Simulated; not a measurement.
# How long does r²SCAN take for Pt5GaP?

The system is a crystal of composition Pt5GaP. A relaxation of cell and atoms at the r²SCAN level (7 atoms, 10×10×6 k mesh) finished in 65 s, on 2 threads of an AMD EPYC 9R45 (Zen 5). Every run below took under ten minutes.

Starting cell: 7 atoms, space group P4/mmm, edges of 3.918, 3.918 and 6.885 Å, angles of 90°, 15.09 Å³ per atom. Relaxations of cell and atoms, computed with an electronic-structure code. Further output: fields on a grid. Settings: no spin polarisation.
- PBE (plane waves to 420 eV with PAW; 10×10×6 mesh): 3.8 min on 2 threads of an Arm Neoverse N1; relaxed volume 15.44 Å³/atom, no gap
- PBEsol (plane waves to 420 eV with PAW; 14×14×8 mesh): 8.9 min on 1 thread of an Arm Neoverse V2; relaxed volume 14.87 Å³/atom, no gap
- r²SCAN (plane waves to 500 eV with PAW; 10×10×6 mesh): 65 s on 2 threads of an AMD EPYC 9R45 (Zen 5); relaxed volume 15.07 Å³/atom, no gap

No ratio to PBE is drawn for r²SCAN, since the runs differ in hardware and settings.

The r²SCAN run was launched with `dft run input.yaml --threads 2 --pin off --max-ram 5120MiB --backend cpu --events-out ev --progress --plain --runs-dir out`.

Times are wall-clock times, each measured once on a shared host, where other jobs can slow it. The program was a development build of December 2026, and later builds may differ in speed. Results belong to these settings; their convergence is not shown here.
